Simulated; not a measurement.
# CH6BClOSn at 11 levels of theory: results, times and hardware

CH6BClOSn has 11 atoms, and is taken here as neutral and with spin multiplicity 1. A run at the CCSD(T)/def2-TZVPP level (269 basis functions) finished in 3.0 min, on 4 threads of an Intel Xeon Platinum 8488C (Sapphire Rapids). Every run below took under five minutes.

Neighbour distances include: Sn–O 2.03 Å, B–Cl 1.97 Å, C–O 1.28 Å, B–C 1.57 Å. Single points, computed with an electronic-structure code. Settings: core potential. Each one ran with 4 threads of an Intel Xeon Platinum 8488C (Sapphire Rapids).

| Method | Basis | Energy (hartree) | Correlation energy (hartree) | HOMO–LUMO gap (eV) | Dipole (D) | Wall time | Notes |
| --- | --- | --- | --- | --- | --- | --- | --- |
| LDA | def2-TZVPP (269 functions) | −813.28893 | – | 3.51 | – | 1.1 s |  |
| BLYP-D4 | def2-TZVPP (269 functions) | −816.24495 | – | 3.67 | – | 1.8 s |  |
| B97M-V | def2-TZVPP (269 functions) | −816.20900 | – | 4.23 | – | 6.5 s |  |
| r²SCAN-D4 | def2-TZVPP (269 functions) | −816.30649 | – | 4.21 | 6.87 | 3.4 s | also forces |
| HSE06-D4 | def2-TZVPP (269 functions) | −816.00680 | – | 5.11 | – | 2.9 s |  |
| PBE0-D4 | def2-TZVPP (269 functions) | −816.02459 | – | 5.88 | – | 2.6 s |  |
| r²SCANh-D4 | def2-TZVPP (269 functions) | −816.28539 | – | 5.05 | – | 3.8 s |  |
| B2PLYP | def2-TZVPP (269 functions) | −815.87557 | – | – | – | 5.5 s | 12 frozen orbitals |
| MP2 | def2-QZVPP (503 functions) | −815.11884 | −1.29953 | – | – | 19 s | 12 frozen orbitals |
| RPA@PBE | def2-TZVPP (269 functions) | −815.37724 | −1.65944 | – | – | 4.9 s | 12 frozen orbitals |
| CCSD(T) | def2-TZVPP (269 functions) | −814.91388 | −1.11631 | – | – | 3.0 min | 12 frozen orbitals |

At the same numerical settings on the same kind of machine, B2PLYP/def2-TZVPP took about 5.0 times as long as LDA/def2-TZVPP, RPA@PBE/def2-TZVPP about 4.4 times and CCSD(T)/def2-TZVPP about 170 times. No ratio to LDA/def2-TZVPP is drawn for r²SCAN-D4/def2-TZVPP or MP2/def2-QZVPP, since the runs differ in settings.

The CCSD(T)/def2-TZVPP run was launched with `dft run in.yaml --threads 4 --pin off --events-out ev --progress --plain --max-ram 10444MiB`.

Times are wall-clock times, each measured once on a host shared with other jobs, which makes it rough. The times of the program are those of a development build of December 2026. Unless noted, its times include a search for a lower state from other starts. The results hold for the settings shown, and need not be converged.
